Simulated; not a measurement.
# How long does PBE0 take for Ba4Te5?

Ba4Te5 has 9 atoms, and is taken here as neutral and with spin multiplicity 1. A run at the PBE0-D4/def2-TZVPD level (455 basis functions) took 72 s, on 4 threads of an Arm Neoverse V1.

Neighbour distances: Ba–Ba 4.09 to 4.61 Å, Ba–Te 3.23 to 3.47 Å, Te–Te 3.40 Å. Single points, run with an electronic-structure code. Settings: def2-TZVPD (455 functions); no search from other starts; core potential. Each one ran with 4 threads of an Arm Neoverse V1.

| Method | Energy (hartree) | HOMO–LUMO gap (eV) | Wall time | Notes |
| --- | --- | --- | --- | --- |
| PBE-D4 | −1442.75988 | 0.18 | 30 s | started from an earlier run |
| BHLYP-D4 | −1442.15885 | 2.69 | 72 s | started from an earlier run |
| PBE0-D4 | −1442.77740 | 1.34 | 72 s |  |

No ratio to PBE-D4 is drawn for BHLYP-D4 or PBE0-D4, because of different settings or a start from an earlier run.

The PBE0-D4 run was launched with `dft run in.yaml --threads 4 --pin off --events-out ev --progress --plain --max-ram 6963MiB`.

Each time is the wall time of a single run on a shared host, where other jobs can slow it. The times of the program are those of a development build of December 2026. Results belong to these settings; their convergence is not shown here.
